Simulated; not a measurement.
# Timings for C3H11BKN: HF and r²SCAN

C3H11BKN has 17 atoms, and is taken here as neutral and with spin multiplicity 1. A run at the r²SCAN-D4/def2-SVP level (149 basis functions) needed 3.3 s, on 2 threads of an Intel Xeon Platinum 8488C (Sapphire Rapids).

Neighbour distances include: K–N 2.48 Å, K–C 3.48 Å, K–B 2.56 Å, C–N 1.45 Å. Single points, run with an electronic-structure code. Each one ran with 2 threads of an Intel Xeon Platinum 8488C (Sapphire Rapids).
- r²SCAN-D4 (def2-SVP, 149 functions; no search from other starts): 3.3 s; energy −800.11424 hartree
- HF (STO-3G, 49 functions): 0.42 s; energy −789.86239 hartree

No ratio is drawn from the two times, since the runs differ in settings.

The r²SCAN-D4/def2-SVP run was launched with `dft run input.yaml --threads 2 --pin off --max-ram 4350MiB --events-out events.jsonl --progress --plain --runs-dir runs`.

Times are wall-clock times, each measured once on a shared host, where other jobs can slow it. The times of the program are those of a development build of December 2026. Unless noted, its times include a search for a lower state from other starts. Results belong to these settings; their convergence is not shown here.
